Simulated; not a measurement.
# How long does PBE0 take for MnCu2?

MnCu2 has 3 atoms, and is taken here with a charge of +1 and with spin multiplicity 1. A run at the PBE0-D4/def2-TZVP level (135 basis functions) took 21 s, on 4 threads of an Arm Neoverse V2, building on an earlier run. Every run below took under a minute.

Neighbour distances: Cu–Cu 2.39 Å, Mn–Cu 2.38 Å. Single points, run with an electronic-structure code. Settings: def2-TZVP (135 functions); no search from other starts; started from an earlier run. Hardware for each run: 4 threads of an Arm Neoverse V2.

| Method | Energy (hartree) | HOMO–LUMO gap (eV) | Wall time |
| --- | --- | --- | --- |
| PBE-D4 | −4430.98332 | 0.10 | 3.9 s |
| PBE0-D4 | −4430.96982 | 3.69 | 21 s |

No ratio is drawn from the two times, because of a start from an earlier run.

The PBE0-D4 run was launched with `dft run in.yaml --threads 4 --pin off --events-out ev --progress --plain --max-ram 3916MiB`.

Each time is the wall time of a single run on a shared host, where other jobs can slow it. The program was a development build of December 2026, and later builds may differ in speed. The results hold for the settings shown, and need not be converged.
